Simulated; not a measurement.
How long does RPA@PBE take for Mg7Al3?

Mg7Al3 has 10 atoms, and is taken here with a charge of +1 and with spin multiplicity 1. A run at the RPA@PBE/def2-TZVP level (335 basis functions) finished in 31 s, on 4 threads of an Arm Neoverse V1, building on an earlier run. Every run below took under a minute.

Neighbour distances: Al–Al 2.56 to 2.60 Å, Mg–Al 2.71 to 3.17 Å, Mg–Mg 2.95 to 3.37 Å. Single points, computed with an electronic-structure code. Settings: def2-TZVP (335 functions); no search from other starts; started from an earlier run. Each run used 4 threads of an Arm Neoverse V1.

Method        Energy (hartree)  Correlation energy (hartree)  HOMO–LUMO gap (eV)  Wall time  Notes
PBE-D4        −2126.53552       –                             0.45                14 s       also forces
B97M-V        −2127.28035       –                             0.51                39 s
r²SCAN-D4     −2127.49204       –                             0.50                26 s
CAM-B3LYP-D4  −2127.66153       –                             2.97                29 s
PBE0-D4       −2126.70578       –                             1.41                27 s
PBE-QIDH      −2126.17512       –                             –                   40 s       22 frozen orbitals
MP2           −2124.53037       −1.73259                      –                   31 s       22 frozen orbitals
RPA@PBE       −2125.31922       −2.60186                      –                   31 s       22 frozen orbitals

No ratio to PBE-D4 is drawn for the higher levels, since the runs differ in settings.

The RPA@PBE run was launched with:
    dft run in.yaml --threads 4 --pin off --events-out ev --progress --plain --max-ram 4787MiB

Each time is the wall time of a single run on a shared host, where other jobs can slow it. The times of the program are those of a development build of December 2026. The results hold for the settings shown, and need not be converged.
